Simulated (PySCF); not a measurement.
# How long does PBE0 take for C7H9FO?

C7H9FO (SMILES C#CC1CCC1(F)OC) has 18 atoms, and is taken here as neutral and with spin multiplicity 1. An NMR calculation at the PBE0/ANO-RCC-VDZP level (171 basis functions) finished in 49 s in PySCF, on 1 thread of an Intel Xeon Platinum 8488C (Sapphire Rapids). Every run below took under a minute.

Neighbour distances: C–F 1.40 Å, C–O 1.36 to 1.42 Å, C–C 1.20 to 1.56 Å, C–H 1.05 to 1.09 Å. NMR calculations, computed with PySCF 2.14.0 (with in-house routines). Settings: density fitting. Each run used 1 thread of an Intel Xeon Platinum 8488C (Sapphire Rapids).

| Method | Basis | Mean C shielding (ppm) | Mean H shielding (ppm) | HOMO–LUMO gap (eV) | Wall time | Notes |
| --- | --- | --- | --- | --- | --- | --- |
| OPBE | IGLO-II (252 functions) | 129.8 | 29.17 | 6.13 | 56 s |  |
| PBE0 | ANO-RCC-VDZP (171 functions) | 131.0 | 28.71 | 8.11 | 49 s | continuum solvent, dichloromethane |

No cost ratio is given, since the runs differ in settings.

Each time is the wall time of a single run on a host shared with other jobs, which makes it rough. Results belong to these settings; their convergence is not shown here.
